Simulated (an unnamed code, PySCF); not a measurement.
# What PBE and CCSD(T) cost for GaHBr2

GaHBr2 has 4 atoms, and is taken here with a charge of +1 and with spin multiplicity 2. A run at the CCSD(T)/def2-SVP level (101 basis functions) finished in 4.5 min in the unnamed code, on 1 thread of an Arm Neoverse V2.

Neighbour distances: Ga–Br 2.27 Å, Ga–H 1.55 Å. Single points, run with the unnamed code. Settings: def2-SVP (101 functions); unrestricted. Hardware for each run: 1 thread of an Arm Neoverse V2.

| Method | Energy (hartree) | Correlation energy (hartree) | Wall time | Notes |
| --- | --- | --- | --- | --- |
| PBE | −7071.56090 | – | 35 s |  |
| SVWN5 | −7062.50291 | – | 24 s |  |
| r²SCAN | −7072.59953 | – | 1.9 min |  |
| HF | −7067.53287 | – | 51 s |  |
| B3LYP | −7072.72243 | – | 1.7 min |  |
| BHLYP | −7072.56644 | – | 56 s |  |
| PBE0 | −7071.76829 | – | 94 s |  |
| MP2 | −7068.17251 | −0.63964 | 56 s | 27 frozen orbitals |
| CCSD(T) | −7068.19517 | −0.66230 | 4.5 min | 27 frozen orbitals |

No ratio to PBE is drawn for the higher levels, because of different settings or searches for a lower state. MP2 gives 97 % of the correlation energy of CCSD(T).

The geometry is the same as above. Single points, run with PySCF 2.14.0. Settings: def2-SVP (101 functions); unrestricted. Each one ran with 1 thread of an Intel Xeon Platinum 8488C (Sapphire Rapids).

| Method | Energy (hartree) | Notes |
| --- | --- | --- |
| r²SCAN | −7072.59953 |  |
| B3LYP | −7072.71910 |  |
| B2PLYP | −7071.44488 | 27 frozen orbitals |

The CCSD(T) run was launched with `dft run run.yaml --threads 1 --pin off --max-ram 2610MiB --events-out events.jsonl --progress --plain --runs-dir runs`.

Times are wall-clock times, each measured once on a host shared with other jobs, which makes it rough. The times of the unnamed code are those of a development build of December 2026. Unless noted, its times include a search for a lower state from other starts. Results belong to these settings; their convergence is not shown here.
